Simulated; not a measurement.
# The cost of calculations on Si2N2H7OF

Si2N2H7OF (SMILES N[SiH2]O[SiH](N)F) has 13 atoms, and is taken here as neutral and with spin multiplicity 1. A run at the CCSD(T)/def2-TZVPP level (306 basis functions) finished in 3.5 s, on one NVIDIA H100 GPU and 2 threads of an AMD EPYC 7R13 (Zen 3).

Neighbour distances include: Si–F 1.60 Å, Si–O 1.62 to 1.65 Å, Si–N 1.70 Å, Si–H 1.48 Å. Single points, computed with an electronic-structure code. Each run used one NVIDIA H100 GPU and 2 threads of an AMD EPYC 7R13 (Zen 3).

| Method | Basis | Energy (hartree) | Correlation energy (hartree) | HOMO–LUMO gap (eV) | Dipole (D) | Wall time | Notes |
| --- | --- | --- | --- | --- | --- | --- | --- |
| PBE-D4 | def2-TZVPP (306 functions) | −867.54714 | – | 6.03 | 2.07 | 2.0 s | also forces |
| r²SCAN-D4 | def2-TZVPP (306 functions) | −867.97366 | – | 6.93 | 2.09 | 2.3 s | also forces |
| B3LYP-D4 | def2-TZVPP (306 functions) | −868.22495 | – | 7.74 | 2.06 | 2.3 s | also forces |
| PBE0-D4 | def2-TZVPP (306 functions) | −867.61618 | – | 8.31 | – | 1.9 s |  |
| ωB97X-V | def2-TZVPP (306 functions) | −867.97528 | – | 12.67 | – | 2.7 s |  |
| B2PLYP | def2-TZVPP (306 functions) | −867.73822 | – | – | – | 2.8 s | 14 frozen orbitals |
| MP2 | def2-QZVPP (578 functions) | −866.83430 | −1.24524 | – | – | 3.4 s | 14 frozen orbitals |
| CCSD(T) | def2-TZVPP (306 functions) | −866.78557 | −1.23036 | – | – | 3.5 s | 14 frozen orbitals |

No ratio to PBE-D4/def2-TZVPP is drawn for the higher levels, because of different settings or a GPU on a shared host.

The CCSD(T)/def2-TZVPP run was launched with `dft run in.yaml --threads 2 --pin off --events-out ev --progress --plain --max-ram 22528MiB --backend cuda --devices 0, --max-vram 18GiB`.

Times are wall-clock times, each measured once on a shared host, where other jobs can slow it. Other jobs may have used the GPU too. The program was a development build of December 2026, and later builds may differ in speed. Unless noted, its times include a search for a lower state from other starts. Results belong to these settings; their convergence is not shown here.
